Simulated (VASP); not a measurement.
AcAu2 at 3 levels of theory: results, times and hardware

The system is a crystal of composition AcAu2. A run at the r²SCAN level (3 atoms, 12×12×12 k mesh) took 47 min in VASP, with 1 MPI rank on an Intel Xeon.

Cell: 3 atoms, space group I4/mmm, edges of 5.601 Å, angles of 137.4°, 137.4° and 61.9°, 26.56 Å³ per atom. Single points with forces and stress, run with VASP 6.6.1. Settings: a 12×12×12 k mesh; no spin polarisation.

Method  Basis                 Gap (eV)  Pressure (GPa)  Largest force (eV/Å)  Wall time  Hardware                      Notes
LDA     PAW (Ac, Au), 500 eV  none      −6.2            0.049                 5.1 min    1 MPI rank, Intel Xeon        also fields on a grid
PBE     PAW (Ac, Au), 500 eV  none      −0.1            0.002                 6.1 min    1 MPI rank, AMD EPYC (Zen 5)
r²SCAN  PAW (Ac, Au), 800 eV  none      −1.0            0.008                 47 min     1 MPI rank, Intel Xeon

No ratio to PBE is drawn for r²SCAN, since the runs differ in hardware and settings. The time of r²SCAN includes a first step with PBE, which took 10 min.

Each step of the r²SCAN run was launched with:
    mpirun -np 1 vasp_std > vasp.out

Times are wall-clock times, each measured once on a shared host, where other jobs can slow it. The results hold for the settings shown, and need not be converged.
